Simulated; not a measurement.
The cost of calculations on SrRhIn2

The system is a crystal of composition SrRhIn2. A run at the r²SCAN level (8 atoms, 8×8×4 k mesh) finished in 46 s, on 2 threads of an Intel Xeon 6975P-C (Granite Rapids). Every run below took under a minute.

Cell: 8 atoms, space group Cmcm, edges of 4.382, 5.894 and 8.061 Å, angles of 90°, 90° and 111.8°, 24.16 Å³ per atom. Single points with forces, stress, Bader charges and fields on a grid, run with an electronic-structure code. Settings: plane waves to 500 eV with PAW; an 8×8×4 k mesh; no spin polarisation. Each one ran with 2 threads of an Intel Xeon 6975P-C (Granite Rapids).

Method  Gap (eV)  Pressure (GPa)  Largest force (eV/Å)  Wall time
PBE     none      1.5             0.169                 40 s
r²SCAN  none      −0.3            0.024                 46 s

No cost ratio is given, since the runs differ in settings.

The r²SCAN run was launched with:
    dft run input.yaml --threads 2 --pin off --max-ram 4096MiB --backend cpu --events-out ev --progress --plain --runs-dir out

Times are wall-clock times, each measured once on a host shared with other jobs, which makes it rough. The program was a development build of December 2026, and later builds may differ in speed. The results hold for the settings shown, and need not be converged.
